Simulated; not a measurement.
# CHNaO: results and run times by method

CHNaO has 4 atoms, and is taken here as neutral and with spin multiplicity 1. A run at the CCSD(T)/def2-TZVPP level (108 basis functions) needed 6.0 s, on 1 thread of an Arm Neoverse V1. Every run below took under ten seconds.

Neighbour distances: Na–O 2.54 Å, C–O 1.14 Å, Na–H 1.91 Å. Single points, run with an electronic-structure code. Each one ran with 1 thread of an Arm Neoverse V1.

| Method | Basis | Energy (hartree) | Correlation energy (hartree) | HOMO–LUMO gap (eV) | Dipole (D) | Wall time | Notes |
| --- | --- | --- | --- | --- | --- | --- | --- |
| PBE0 | def2-TZVPD (121 functions) | −275.97612 | – | 2.76 | 7.12 | 3.6 s | also forces |
| CCSD(T) | def2-TZVPP (108 functions) | −275.75529 | −0.57949 | – | – | 6.0 s | 3 frozen orbitals |

No ratio is drawn from the two times, since the runs differ in settings.

Another geometry was used too. Neighbour distances: Na–O 2.46 Å, C–O 1.12 Å, Na–H 1.57 Å. Single point, computed with an electronic-structure code. Settings: def2-SVP (48 functions); no search from other starts. r²SCAN-D4 took 0.70 s on 1 thread of an Intel Xeon 6975P-C (Granite Rapids). Result: energy −275.89945 hartree, HOMO–LUMO gap 1.56 eV.

The CCSD(T)/def2-TZVPP run was launched with `dft run input.yaml --threads 1 --pin off --max-ram 2610MiB --events-out events.jsonl --progress --plain --runs-dir runs`.

Times are wall-clock times, each measured once on a shared host, where other jobs can slow it. The program was a development build of December 2026, and later builds may differ in speed. Unless noted, its times include a search for a lower state from other starts. Results belong to these settings; their convergence is not shown here.
